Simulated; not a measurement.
C3H5Mg: results and run times by method

C3H5Mg (SMILES [CH]12[CH]3[CH2]1->[MgH]23) has 9 atoms, and is taken here as neutral and with spin multiplicity 2. A run at the r²SCAN-D4/def2-SVP level (85 basis functions) needed 2.3 s, on 2 threads of an Arm Neoverse V2. Every run below took under ten seconds.

Neighbour distances: Mg–C 2.14 to 2.56 Å, C–C 1.45 to 1.50 Å, Mg–H 1.59 Å, C–H 1.09 to 1.10 Å. Single points, computed with an electronic-structure code. Settings: unrestricted. Each one ran with 2 threads of an Arm Neoverse V2.

Method     Basis                    Energy (hartree)  Wall time  Notes
r²SCAN-D4  def2-SVP (85 functions)  −317.00665        2.3 s      no search from other starts
HF         STO-3G (29 functions)    −312.08443        0.14 s

No cost ratio is given, since the runs differ in settings.

The r²SCAN-D4/def2-SVP run was launched with:
    dft run input.yaml --threads 2 --pin off --max-ram 4350MiB --events-out events.jsonl --progress --plain --runs-dir runs

Each time is the wall time of a single run on a host shared with other jobs, which makes it rough. The times of the program are those of a development build of December 2026. Unless noted, its times include a search for a lower state from other starts. The results hold for the settings shown, and need not be converged.
